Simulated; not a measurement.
# C4H8Cl: results and run times by method

C4H8Cl (SMILES CC1[Cl+]C1C) has 13 atoms, and is taken here with a charge of +1 and with spin multiplicity 1. A run at the r²SCAN-D4/def2-SVP level (114 basis functions) finished in 3.6 s, on 2 threads of an Arm Neoverse N1. Every run below took under ten seconds.

Neighbour distances: C–Cl 1.86 Å, C–C 1.48 Å, C–H 1.09 Å. Single points, run with an electronic-structure code. Hardware for each run: 2 threads of an Arm Neoverse N1.
- r²SCAN-D4 (def2-SVP, 114 functions; no search from other starts): 3.6 s; energy −616.73721 hartree
- HF (STO-3G, 37 functions): 0.28 s; energy −608.60238 hartree

No ratio is drawn from the two times, since the runs differ in settings.

The r²SCAN-D4/def2-SVP run was launched with `dft run input.yaml --threads 2 --pin off --max-ram 4350MiB --events-out events.jsonl --progress --plain --runs-dir runs`.

Times are wall-clock times, each measured once on a shared host, where other jobs can slow it. The times of the program are those of a development build of December 2026. Unless noted, its times include a search for a lower state from other starts. The results hold for the settings shown, and need not be converged.
